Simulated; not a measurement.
# MgAcO3: results and run times by method

The system is a crystal of composition MgAcO3. A run at the PBE0 level (5 atoms, 4×4×4 k mesh) finished in 59 s, on 8 threads of an Arm Neoverse V1.

Cell: 5 atoms, space group Pm-3m, edges of 4.008 Å, angles of 90°, 12.88 Å³ per atom. Single points with forces and stress, run with an electronic-structure code. Settings: plane waves to 600 eV with PAW; no spin polarisation. Hardware for each run: 8 threads of an Arm Neoverse V1.
- PBE (6×6×6 mesh): 1.1 s; no gap, pressure 0.0 GPa
- PBEsol-D3(BJ) (6×6×6 mesh): 1.1 s; no gap, pressure −11.8 GPa
- r²SCAN+rVV10 (6×6×6 mesh): 2.5 s; no gap, pressure −4.4 GPa
- PBE0 (4×4×4 mesh; also DOS, populations and fields on a grid): 59 s; no gap, pressure −3.9 GPa

At the same numerical settings on the same kind of machine, r²SCAN+rVV10 took about 2.3 times as long as PBEsol-D3(BJ). No ratio to PBEsol-D3(BJ) is drawn for PBE0, since the runs differ in settings.

The PBE0 run was launched with `dft run input.yaml --threads 8 --pin off --max-ram 12288MiB --backend cpu --events-out ev --progress --plain --runs-dir out`.

Each time is the wall time of a single run on a host shared with other jobs, which makes it rough. The times of the program are those of a development build of December 2026. Results belong to these settings; their convergence is not shown here.
